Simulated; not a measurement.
# What PBE and r²SCAN cost for CuTlO3

The system is a crystal of composition CuTlO3. A run at the r²SCAN level (5 atoms, 10×10×10 k mesh) took 31 s, on 1 thread of an Intel Xeon at 2.5 GHz (Skylake/Cascade Lake). Every run below took under a minute.

Cell: 5 atoms, space group Pm-3m, edges of 3.844 Å, angles of 90°, 11.36 Å³ per atom. Single points with forces and stress, run with an electronic-structure code. Settings: a 10×10×10 k mesh; no spin polarisation. Each one ran with 1 thread of an Intel Xeon at 2.5 GHz (Skylake/Cascade Lake).
- PBE+U (plane waves to 420 eV with PAW; U = 4 eV on Cu): 22 s; no gap, pressure 1.2 GPa
- r²SCAN (plane waves to 500 eV with PAW; also fields on a grid): 31 s; no gap, pressure −7.4 GPa

No ratio is drawn from the two times, since the runs differ in settings.

The r²SCAN run was launched with `dft run input.yaml --threads 1 --pin off --max-ram 2560MiB --backend cpu --events-out ev --progress --plain --runs-dir out`.

Each time is the wall time of a single run on a host shared with other jobs, which makes it rough. The times of the program are those of a development build of December 2026. The results hold for the settings shown, and need not be converged.
